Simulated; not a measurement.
# CHAlCaFO: results and run times by method

CHAlCaFO has 6 atoms, and is taken here with a charge of −1 and with spin multiplicity 1. A run at the r²SCAN-D4/def2-SVPD level (125 basis functions) finished in 3.9 s, on 2 threads of an Arm Neoverse V1. Every run below took under ten seconds.

Neighbour distances include: Ca–Al 2.74 Å, Ca–F 1.88 Å, Ca–O 2.56 Å, Al–C 2.06 Å. Single points, run with an electronic-structure code. Hardware for each run: 2 threads of an Arm Neoverse V1.

| Method | Basis | Energy (hartree) | Wall time | Notes |
| --- | --- | --- | --- | --- |
| r²SCAN-D4 | def2-SVPD (125 functions) | −1133.30935 | 3.9 s | no search from other starts |
| HF | STO-3G (38 functions) | −1118.47989 | 0.26 s |  |

No cost ratio is given, since the runs differ in settings.

The r²SCAN-D4/def2-SVPD run was launched with `dft run input.yaml --threads 2 --pin off --max-ram 4350MiB --events-out events.jsonl --progress --plain --runs-dir runs`.

Each time is the wall time of a single run on a shared host, where other jobs can slow it. The times of the program are those of a development build of December 2026. Unless noted, its times include a search for a lower state from other starts. The results hold for the settings shown, and need not be converged.
